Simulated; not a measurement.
Timings for PbSi7: PBEsol and r²SCAN

The system is a crystal of composition PbSi7. A relaxation of cell and atoms at the r²SCAN level (8 atoms, 4×4×4 k mesh) finished in 29 s, on 2 threads of an Arm Neoverse V2. Every run below took under a minute.

Starting cell: 8 atoms, space group P-43m, edges of 5.571 Å, angles of 90°, 21.62 Å³ per atom. Relaxation of cell and atoms, computed with an electronic-structure code. Settings: plane waves to 500 eV with PAW; a 4×4×4 k mesh; no spin polarisation. r²SCAN took 29 s on 2 threads of an Arm Neoverse V2. Result: relaxed volume 22.11 Å³/atom, no gap.

Starting cell: 8 atoms, space group P-43m, edges of 5.562 Å, angles of 90°, 21.51 Å³ per atom. Relaxation of cell and atoms, computed with an electronic-structure code. Settings: plane waves to 420 eV with PAW; a 4×4×4 k mesh; no spin polarisation. PBEsol took 10 s on 2 threads of an Arm Neoverse V2. Result: relaxed volume 21.94 Å³/atom, no gap.

The r²SCAN run was launched with:
    dft run input.yaml --threads 2 --pin off --max-ram 5120MiB --backend cpu --events-out ev --progress --plain --runs-dir out

Each time is the wall time of a single run on a host shared with other jobs, which makes it rough. The times of the program are those of a development build of December 2026. Results belong to these settings; their convergence is not shown here.
